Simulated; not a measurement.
# Na2BSO4F3: results and run times by method

The system is a periodic cell of composition Na2BSO4F3. A run at the r²SCAN level (22 atoms, 4×3×4 k mesh) finished in 2.2 min, on 1 thread of an Arm Neoverse V1. Every run below took under five minutes.

Cell: 22 atoms, space group P-1, edges of 6.707, 6.725 and 6.737 Å, angles of 84.4°, 66.3° and 84.2°, 12.56 Å³ per atom. Single points with forces, stress, populations and field gradients, run with an electronic-structure code. Settings: a 4×3×4 k mesh; no spin polarisation. Each one ran with 1 thread of an Arm Neoverse V1.
- PBE (plane waves to 420 eV with PAW; also fields on a grid): 76 s; gap 5.78 eV, pressure 0.5 GPa, largest force 0.310 eV/Å
- r²SCAN (plane waves to 500 eV with PAW): 2.2 min; gap 6.49 eV, pressure −3.9 GPa, largest force 0.600 eV/Å

No cost ratio is given, since the runs differ in settings.

The r²SCAN run was launched with `dft run input.yaml --threads 1 --pin off --max-ram 2560MiB --backend cpu --events-out ev --progress --plain --runs-dir out`.

Each time is the wall time of a single run on a host shared with other jobs, which makes it rough. The program was a development build of December 2026, and later builds may differ in speed. Gaps are read on the k mesh, which can miss the band edges. The results hold for the settings shown, and need not be converged.
